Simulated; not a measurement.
# Timings for C2H6NO: PBE0 and B3LYP

C2H6NO (SMILES C=NC[OH2+]) has 10 atoms, and is taken here with a charge of +1 and with spin multiplicity 1. A geometry optimisation at the B3LYP/def2-SVP level (86 basis functions) needed 70 s, on 1 thread of an Intel Xeon at 2.5 GHz (Skylake/Cascade Lake). Every run below took under five minutes.

Neighbour distances at the start: C–O 1.50 Å, C–N 1.26 to 1.40 Å, O–H 0.99 Å, C–H 1.08 to 1.10 Å. Geometry optimisations, computed with an electronic-structure code.
- B3LYP (def2-SVP, 86 functions): 70 s on 1 thread of an Intel Xeon at 2.5 GHz (Skylake/Cascade Lake); energy −209.31294 hartree
- PBE0 (cc-pVDZ, 86 functions): 14 s on 2 threads of an Intel Xeon Platinum 8259CL (Cascade Lake); energy −209.24050 hartree

No cost ratio is given, since the runs differ in hardware and settings.

The B3LYP/def2-SVP run was launched with `dft run input.yaml --threads 1 --pin off --max-ram 2048MiB --backend cpu --events-out ev --progress --plain --runs-dir out`.

Times are wall-clock times, each measured once on a host shared with other jobs, which makes it rough. The program was a development build of December 2026, and later builds may differ in speed. Unless noted, its times include a search for a lower state from other starts. Results belong to these settings; their convergence is not shown here.
